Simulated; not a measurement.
# Timings for CH7OSiTe: r²SCAN, CCSD(T) and more

CH7OSiTe (SMILES C[SiH]([OH2+])[TeH]) has 11 atoms, and is taken here with a charge of +1 and with spin multiplicity 1. A run at the CCSD(T)/def2-SVP level (107 basis functions) finished in 22 s, on 2 threads of an Intel Xeon at 2.5 GHz (Skylake/Cascade Lake). Every run below took under a minute.

Neighbour distances include: Si–Te 2.45 Å, Si–O 1.91 Å, Si–C 1.84 Å, Te–H 1.67 Å. Single points, computed with an electronic-structure code. Settings: core potential. Hardware for each run: 2 threads of an Intel Xeon at 2.5 GHz (Skylake/Cascade Lake).
- PBE0 (def2-TZVPD, 242 functions; also forces): 17 s; energy −674.66477 hartree, HOMO–LUMO gap 5.78 eV
- MP2 (def2-TZVPP, 252 functions; 11 frozen orbitals): 16 s; energy −673.62311 hartree, correlation energy −1.00887 hartree
- CCSD(T) (def2-SVP, 107 functions; 11 frozen orbitals): 22 s; energy −672.97690 hartree, correlation energy −0.61955 hartree

No ratio to PBE0/def2-TZVPD is drawn for MP2/def2-TZVPP or CCSD(T)/def2-SVP, since the runs differ in settings.

Another geometry was used too. Neighbour distances include: Si–Te 2.47 Å, Si–O 2.07 Å, Si–C 1.89 Å, Te–H 1.63 Å. Single point, computed with an electronic-structure code. Settings: def2-SVP (107 functions); no search from other starts; core potential. r²SCAN-D4 took 3.3 s on 2 threads of an Intel Xeon at 2.5 GHz (Skylake/Cascade Lake). Result: energy −674.66179 hartree.

The CCSD(T)/def2-SVP run was launched with `dft run input.yaml --threads 2 --pin off --max-ram 4350MiB --events-out events.jsonl --progress --plain --runs-dir runs`.

Each time is the wall time of a single run on a shared host, where other jobs can slow it. The times of the program are those of a development build of December 2026. Unless noted, its times include a search for a lower state from other starts. The results hold for the settings shown, and need not be converged.
